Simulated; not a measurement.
# How long does CCSD(T) take for C5H7FN2?

C5H7FN2 (SMILES Cc1cnc(F)n1C) has 15 atoms, and is taken here as neutral and with spin multiplicity 1. A run at the CCSD(T)/def2-SVP level (147 basis functions) took 35 s, on 4 threads of an Arm Neoverse V2.

Neighbour distances: C–F 1.33 Å, C–N 1.30 to 1.45 Å, C–C 1.39 to 1.49 Å, C–H 1.10 to 1.11 Å. Single points, run with an electronic-structure code. Each one ran with 4 threads of an Arm Neoverse V2.
- MP2 (def2-TZVPP, 346 functions; 8 frozen orbitals): 8.4 s; energy −403.35795 hartree, correlation energy −1.46770 hartree
- CCSD(T) (def2-SVP, 147 functions; 8 frozen orbitals): 35 s; energy −402.70669 hartree, correlation energy −1.27379 hartree

No ratio is drawn from the two times, since the runs differ in settings.

Another geometry was used too. Neighbour distances: C–F 1.33 Å, C–N 1.29 to 1.44 Å, C–C 1.36 to 1.48 Å, C–H 1.07 to 1.09 Å. Single point, computed with an electronic-structure code. Settings: def2-SVP (147 functions); no search from other starts. r²SCAN-D4 took 1.7 s on 4 threads of an Arm Neoverse V2. Result: energy −403.57197 hartree.

The CCSD(T)/def2-SVP run was launched with `dft run input.yaml --threads 4 --pin off --max-ram 7830MiB --events-out events.jsonl --progress --plain --runs-dir runs`.

Each time is the wall time of a single run on a shared host, where other jobs can slow it. The times of the program are those of a development build of December 2026. Unless noted, its times include a search for a lower state from other starts. Results belong to these settings; their convergence is not shown here.
